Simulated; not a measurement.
# How long does r²SCAN take for ZnBr2?

The system is a crystal of composition ZnBr2. A run at the r²SCAN level (12 atoms, 4×4×4 k mesh) took 97 s, on 4 threads of an AMD EPYC 9R45 (Zen 5).

Cell: 12 atoms, space group P2_1, edges of 7.847, 6.616 and 7.887 Å, angles of 90°, 98.8° and 90°, 33.72 Å³ per atom. Single points with forces and stress, computed with an electronic-structure code. Settings: no spin polarisation. Each one ran with 4 threads of an AMD EPYC 9R45 (Zen 5).
- PBE (plane waves to 420 eV with PAW; 2×4×2 mesh): 1.7 s; gap 3.10 eV, pressure 0.0 GPa, largest force 0.006 eV/Å
- r²SCAN (plane waves to 500 eV with PAW; 4×4×4 mesh; also bands on a path, DOS, populations and fields on a grid): 97 s; gap 3.68 eV, pressure −1.3 GPa, largest force 0.163 eV/Å

No ratio is drawn from the two times, since the runs differ in settings.

The r²SCAN run was launched with `dft run input.yaml --threads 4 --pin off --max-ram 8192MiB --backend cpu --events-out ev --progress --plain --runs-dir out`.

Each time is the wall time of a single run on a host shared with other jobs, which makes it rough. The program was a development build of December 2026, and later builds may differ in speed. Gaps are read on the k mesh, which can miss the band edges. Results belong to these settings; their convergence is not shown here.
